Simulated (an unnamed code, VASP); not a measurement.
# The cost of calculations on Mg3As

The system is a crystal of composition Mg3As. A relaxation of cell and atoms at the r²SCAN level (4 atoms, 6×6×6 k mesh) needed 4.0 min in VASP, with 1 MPI rank on an AMD EPYC 7R43 (Zen 3).

Starting cell: 4 atoms, space group Pm-3m, edges of 4.417 Å, angles of 90°, 21.54 Å³ per atom. Relaxation of cell and atoms, computed with VASP 6.6.1. Settings: plane waves to 600 eV with PAW (As, Mg); a 6×6×6 k mesh; no spin polarisation. r²SCAN took 4.0 min with 1 MPI rank on an AMD EPYC 7R43 (Zen 3). Result: relaxed volume 19.93 Å³/atom, no gap.

The time of r²SCAN includes a first step with PBE, which took 20 s.

Starting cell: 4 atoms, space group Pm-3m, edges of 4.218 Å, angles of 90°, 18.75 Å³ per atom. Relaxation of cell and atoms, run with the unnamed code. Settings: plane waves to 420 eV with PAW; a 4×4×4 k mesh; no spin polarisation; PBE. Result: relaxed volume 20.56 Å³/atom, no gap.

Each step of the r²SCAN run was launched with `mpirun -np 1 vasp_std > vasp.out`.

Each time is the wall time of a single run on a host shared with other jobs, which makes it rough. Results belong to these settings; their convergence is not shown here.
